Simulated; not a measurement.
# C4H8GaN at 3 levels of theory: results, times and hardware

C4H8GaN (SMILES C#[C][Ga]([CH3])[CH2]N) has 14 atoms, and is taken here as neutral and with spin multiplicity 1. A run at the CCSD(T)/def2-SVP level (142 basis functions) took 80 s, on 2 threads of an AMD EPYC 7R43 (Zen 3). Every run below took under five minutes.

Neighbour distances include: Ga–C 1.94 to 1.99 Å, C–N 1.47 Å, C–C 1.23 Å, N–H 1.02 Å. Single points, computed with an electronic-structure code. Each one ran with 2 threads of an AMD EPYC 7R43 (Zen 3).

| Method | Basis | Energy (hartree) | Correlation energy (hartree) | Wall time | Notes |
| --- | --- | --- | --- | --- | --- |
| MP2 | def2-TZVPP (315 functions) | −2134.93680 | −1.09935 | 26 s | 14 frozen orbitals |
| CCSD(T) | def2-SVP (142 functions) | −2134.34716 | −0.99874 | 80 s | 14 frozen orbitals |

No ratio is drawn from the two times, since the runs differ in settings.

Another geometry was used too. Neighbour distances include: Ga–C 2.00 to 2.11 Å, C–N 1.45 Å, C–C 1.21 Å, N–H 1.02 Å. Single point, run with an electronic-structure code. Settings: def2-SVP (142 functions); no search from other starts. r²SCAN-D4 took 5.4 s on 2 threads of an AMD EPYC 7R43 (Zen 3). Result: energy −2136.22067 hartree, HOMO–LUMO gap 2.79 eV.

The CCSD(T)/def2-SVP run was launched with `dft run input.yaml --threads 2 --pin off --max-ram 5220MiB --events-out events.jsonl --progress --plain --runs-dir runs`.

Each time is the wall time of a single run on a shared host, where other jobs can slow it. The times of the program are those of a development build of December 2026. Unless noted, its times include a search for a lower state from other starts. Results belong to these settings; their convergence is not shown here.
